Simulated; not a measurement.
# C2H6ClSi: results and run times by method

C2H6ClSi has 10 atoms, and is taken here with a charge of +1 and with spin multiplicity 1. A run at the r²SCAN-D4/def2-SVP level (94 basis functions) took 1.7 s, on 2 threads of an Arm Neoverse V1. Every run below took under ten seconds.

Neighbour distances: Si–Cl 1.95 Å, C–C 1.34 Å, Si–H 1.45 Å, C–H 1.08 Å. No bond of normal length joins C2H4 and SiH2Cl, which come within 2.46 Å. Single points, run with an electronic-structure code. Hardware for each run: 2 threads of an Arm Neoverse V1.
- r²SCAN-D4 (def2-SVP, 94 functions; no search from other starts): 1.7 s; energy −828.82167 hartree
- HF (STO-3G, 34 functions): 0.14 s; energy −818.24938 hartree

No cost ratio is given, since the runs differ in settings.

The r²SCAN-D4/def2-SVP run was launched with `dft run input.yaml --threads 2 --pin off --max-ram 4350MiB --events-out events.jsonl --progress --plain --runs-dir runs`.

Each time is the wall time of a single run on a host shared with other jobs, which makes it rough. The program was a development build of December 2026, and later builds may differ in speed. Unless noted, its times include a search for a lower state from other starts. Results belong to these settings; their convergence is not shown here.
